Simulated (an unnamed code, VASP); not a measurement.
# K2IF: results and run times by method

The system is a crystal of composition K2IF. A run at the G₀W₀@PBE level (4 atoms, 4×4×4 k mesh) finished in 8.8 min in the unnamed code, on 2 threads of an Arm Neoverse V2.

Cell: 4 atoms, space group R-3m, edges of 7.723 Å, angles of 32.6°, 29.76 Å³ per atom. Single points, run with the unnamed code. Settings: no spin polarisation.

| Method | Basis | k mesh | Gap (eV) | Pressure (GPa) | Largest force (eV/Å) | Wall time | Hardware | Notes |
| --- | --- | --- | --- | --- | --- | --- | --- | --- |
| PBE | PAW, 420 eV | 8×8×8 | 3.10 | 0.8 | 0.081 | 7.6 s | 2 threads, Arm Neoverse V1 | also forces, stress and bands on a path |
| r²SCAN | PAW, 500 eV | 6×6×6 | 3.63 | 0.0 | 0.002 | 8.8 s | 2 threads, Arm Neoverse V1 | also forces and stress |
| HSE06 | PAW, 420 eV | 4×4×4 | 4.13 | 0.5 | 0.072 | 1.7 min | 4 threads, Arm Neoverse N1 | also forces, stress and bands on a path |
| G₀W₀@PBE | PAW, 420 eV | 4×4×4 | 5.39 | – | – | 8.8 min | 2 threads, Arm Neoverse V2 | 447 empty bands; screening to 140 eV; contour deformation |

No ratio to PBE is drawn for r²SCAN, HSE06 or G₀W₀@PBE, since the runs differ in hardware or settings. The 5.39 eV of G₀W₀@PBE is a quasiparticle gap; its starting point has 3.09 eV.

The cell is the same as above. Single points, run with VASP 6.6.1. Settings: no spin polarisation.

| Method | Basis | k mesh | Gap (eV) | Pressure (GPa) | Largest force (eV/Å) | Hardware | Notes |
| --- | --- | --- | --- | --- | --- | --- | --- |
| PBE | PAW (F, I, K_sv), 520 eV | 8×8×8 | 3.09 | 0.8 | 0.082 | 1 MPI rank, AMD EPYC (Zen 3) | also forces and stress |
| r²SCAN | PAW (F, I, K_sv), 520 eV | 8×8×8 | 3.63 | 0.0 | 0.004 | 1 MPI rank, AMD EPYC (Zen 3) | also forces and stress |
| G₀W₀@PBE | PAW (F_GW, I_GW, K_sv_GW), 500 eV | 4×4×4 | 5.17 | – | – | 1 MPI rank, AMD EPYC (Zen 5) | 209 bands; screening to 80 eV; PRECFOCK = Fast |

The gap is 0.54 eV wider with r²SCAN than with PBE. The 5.17 eV of G₀W₀@PBE is a quasiparticle gap; its starting point has 3.09 eV.

The G₀W₀@PBE (unnamed code) run was launched with `dft run input.yaml --threads 2 --pin off --max-ram 3686MiB --backend cpu --events-out ev --progress --plain --runs-dir out`.

Times are wall-clock times, each measured once on a host shared with other jobs, which makes it rough. The unnamed code was a development build of December 2026, and later builds may differ in speed. Gaps are read on the k mesh, which can miss the band edges. Results belong to these settings; their convergence is not shown here.
